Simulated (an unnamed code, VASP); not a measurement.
# W16GeSe36: results and run times by method

The system is a supercell of composition W16GeSe36 with a charge of −4 per cell. A run at the PBE0 level (53 atoms, 1×1×1 k mesh) needed 13 min in VASP, on one NVIDIA H100 GPU and 4 MPI ranks on an AMD EPYC 7R13 (Zen 3).

Cell: 53 atoms, edges of 9.750, 9.750 and 12.826 Å, angles of 90°, 90° and 120°, 19.92 Å³ per atom. Single points with forces and stress, computed with VASP 6.6.1. Settings: plane waves to 410 eV with PAW (Ge_d, Se, W_sv); a 1×1×1 k mesh; no spin polarisation.
- PBE (also fields on a grid): 5.3 min with 1 MPI rank on an Intel Xeon; largest force 0.067 eV/Å
- PBE0 (PRECFOCK = Fast): 13 min on one NVIDIA H100 GPU and 4 MPI ranks on an AMD EPYC 7R13 (Zen 3); largest force 0.596 eV/Å

No ratio is drawn from the two times, since the runs differ in hardware and settings. The time of PBE0 includes a first step with PBE, which took 3.5 min. A busy host probably lengthened the run of PBE0.

Cell: 53 atoms, edges of 9.750, 9.750 and 12.826 Å, angles of 90°, 90° and 120°, 19.92 Å³ per atom. Its atoms' positions may differ from those above. Single points with forces, computed with the unnamed code. Settings: no spin polarisation. Hardware for each run: one NVIDIA H100 GPU and 2 threads of an AMD EPYC 7R13 (Zen 3).
- PBE (plane waves to 420 eV with PAW (an earlier set); 2×2×2 shifted mesh): gap 0.13 eV, largest force 0.564 eV/Å
- r²SCAN (plane waves to 500 eV with PAW (an earlier set); 1×1×1 shifted mesh): gap 0.44 eV, largest force 0.422 eV/Å

Each step of the PBE0 run was launched with `mpirun -np 4 vasp_gam > vasp.out`.

Times are wall-clock times, each measured once on a shared host, where other jobs can slow it. Other jobs may have used the GPU too. Gaps lie between the cell's highest filled and lowest empty level on the k mesh. The 1×1×1 mesh is coarse, and a denser one would cost more. The results hold for the settings shown, and need not be converged.
